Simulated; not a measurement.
# How long does CCSD(T) take for C4H4FNOS?

C4H4FNOS (SMILES COc1scnc1F) has 12 atoms, and is taken here as neutral and with spin multiplicity 1. A run at the CCSD(T)/def2-SVP level (136 basis functions) needed 85 s, on 2 threads of an Intel Xeon at 2.5 GHz (Skylake/Cascade Lake). Every run below took under five minutes.

Neighbour distances include: C–S 1.75 Å, C–F 1.34 Å, C–O 1.34 to 1.42 Å, C–N 1.30 to 1.35 Å. Single points, computed with an electronic-structure code. Each run used 2 threads of an Intel Xeon at 2.5 GHz (Skylake/Cascade Lake).

| Method | Basis | Energy (hartree) | Correlation energy (hartree) | Wall time | Notes |
| --- | --- | --- | --- | --- | --- |
| MP2 | def2-TZVPP (315 functions) | −781.68026 | −1.48952 | 42 s | 12 frozen orbitals |
| CCSD(T) | def2-SVP (136 functions) | −780.86340 | −1.26636 | 85 s | 12 frozen orbitals |

No cost ratio is given, since the runs differ in settings.

Another geometry was used too. Neighbour distances include: C–S 1.73 to 1.74 Å, C–F 1.34 Å, C–O 1.34 to 1.42 Å, C–N 1.28 to 1.35 Å. Single point, run with an electronic-structure code. Settings: def2-SVP (136 functions); no search from other starts. r²SCAN-D4 took 5.7 s on 2 threads of an Intel Xeon at 2.5 GHz (Skylake/Cascade Lake). Result: energy −782.16670 hartree, HOMO–LUMO gap 4.13 eV.

The CCSD(T)/def2-SVP run was launched with `dft run input.yaml --threads 2 --pin off --max-ram 5220MiB --events-out events.jsonl --progress --plain --runs-dir runs`.

Each time is the wall time of a single run on a shared host, where other jobs can slow it. The program was a development build of December 2026, and later builds may differ in speed. Unless noted, its times include a search for a lower state from other starts. The results hold for the settings shown, and need not be converged.
